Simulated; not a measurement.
How long does RPA@PBE take for C2H8B8?

C2H8B8 has 18 atoms, and is taken here with a charge of −2 and with spin multiplicity 1. A run at the RPA@PBE/def2-SVPD level (264 basis functions) finished in 24 s, on 4 threads of an Arm Neoverse N1, building on an earlier run.

Neighbour distances include: C–C 1.24 Å, B–C 1.55 Å, B–B 1.63 to 1.91 Å, C–H 1.08 Å. Single points, computed with an electronic-structure code. Settings: no search from other starts. Each run used 4 threads of an Arm Neoverse N1.

Method     Basis                       Energy (hartree)  Correlation energy (hartree)  HOMO–LUMO gap (eV)  Wall time  Notes
PBE-D4     def2-SVPD (264 functions)   −279.23685        –                             2.40                10 s       started from an earlier run
r²SCAN-D4  def2-TZVPD (442 functions)  −279.74429        –                             2.18                33 s       started from an earlier run; also forces
HF         STO-3G (58 functions)       −274.10995        –                             13.24               0.55 s
PBE0-D4    def2-SVPD (264 functions)   −279.29461        –                             3.80                13 s       started from an earlier run
MP2        def2-SVPD (264 functions)   −278.63004        −1.09784                      –                   14 s       10 frozen orbitals; started from an earlier run
RPA@PBE    def2-SVPD (264 functions)   −279.23066        −1.76032                      –                   24 s       10 frozen orbitals; started from an earlier run

No ratio to PBE-D4/def2-SVPD is drawn for the higher levels, because of different settings or a start from an earlier run. The highest filled level lies above zero in at least one run, where the extra charge is then held only by the finite basis.

The RPA@PBE/def2-SVPD run was launched with:
    dft run in.yaml --threads 4 --pin off --events-out ev --progress --plain --max-ram 8704MiB

Each time is the wall time of a single run on a host shared with other jobs, which makes it rough. The program was a development build of December 2026, and later builds may differ in speed. Results belong to these settings; their convergence is not shown here.
